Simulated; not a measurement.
# The cost of calculations on GeSiCl2

GeSiCl2 (SMILES [Cl+]1[Si-]2[Cl+][Ge-]12) has 4 atoms, and is taken here as neutral and with spin multiplicity 1. A run at the CCSD(T)/def2-TZVP level (159 basis functions) finished in 2.6 min, on 1 thread of an AMD EPYC (Zen 3). Every run below took under five minutes.

Neighbour distances: Ge–Cl 2.48 Å, Ge–Si 2.43 Å, Si–Cl 2.34 Å. Single points, run with an electronic-structure code. Hardware for each run: 1 thread of an AMD EPYC (Zen 3).
- PBE0 (def2-TZVPD, 189 functions; also forces): 24 s; energy −3286.30272 hartree, HOMO–LUMO gap 4.15 eV, dipole 1.85 D
- CCSD(T) (def2-TZVP, 159 functions; 24 frozen orbitals): 2.6 min; energy −3284.14609 hartree, correlation energy −0.77847 hartree

No cost ratio is given, since the runs differ in settings.

The CCSD(T)/def2-TZVP run was launched with `dft run input.yaml --threads 1 --pin off --max-ram 2610MiB --events-out events.jsonl --progress --plain --runs-dir runs`.

Each time is the wall time of a single run on a shared host, where other jobs can slow it. The program was a development build of December 2026, and later builds may differ in speed. Unless noted, its times include a search for a lower state from other starts. The results hold for the settings shown, and need not be converged.
